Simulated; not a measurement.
What PBE and RPA@PBE cost for C12H24Br3O3V

C12H24Br3O3V has 43 atoms, and is taken here as neutral and with spin multiplicity 3, which need not be its ground state. A run at the RPA@PBE/def2-SVP level (457 basis functions) took 12 s, on one NVIDIA H100 GPU and 4 threads of an AMD EPYC 7R13 (Zen 3), building on an earlier run.

Neighbour distances include: V–Br 2.44 to 2.45 Å, V–O 2.21 to 2.22 Å, C–O 1.46 to 1.47 Å, C–C 1.52 to 1.53 Å. Single points, run with an electronic-structure code. Settings: unrestricted; no search from other starts. Hardware for each run: one NVIDIA H100 GPU and 4 threads of an AMD EPYC 7R13 (Zen 3).

Method        Basis                      Energy (hartree)  Correlation energy (hartree)  Wall time  Notes
BLYP-D4       def2-TZVP (798 functions)  −9364.22219       –                             7.0 s      density fitting; started from an earlier run
PBE-D4        def2-TZVP (798 functions)  −9362.10101       –                             14 s       density fitting; started from an earlier run
r²SCAN-D4     def2-TZVP (798 functions)  −9363.88748       –                             11 s       density fitting; started from an earlier run
HF            6-31G (291 functions)      −9351.87586       –                             6.5 s
CAM-B3LYP-D4  def2-TZVP (798 functions)  −9364.44236       –                             22 s       density fitting; started from an earlier run
LC-ωPBE       def2-TZVP (798 functions)  −9362.64605       –                             15 s       density fitting; started from an earlier run
PBE0-D4       def2-TZVP (798 functions)  −9362.45552       –                             16 s       density fitting; started from an earlier run
MP2           def2-SVP (457 functions)   −9354.97466       −3.22254                      11 s       47 frozen orbitals; started from an earlier run
RPA@PBE       def2-SVP (457 functions)   −9356.62744       −5.12559                      12 s       47 frozen orbitals; started from an earlier run

No ratio to PBE-D4/def2-TZVP is drawn for the higher levels, because of different settings or a start from an earlier run.

The RPA@PBE/def2-SVP run was launched with:
    dft run in.yaml --threads 4 --pin off --events-out ev --progress --plain --max-ram 46080MiB --backend cuda --devices 0, --max-vram 37GiB

Times are wall-clock times, each measured once on a host shared with other jobs, which makes it rough. Other jobs may have used the GPU too. The times of the program are those of a development build of December 2026. Results belong to these settings; their convergence is not shown here.
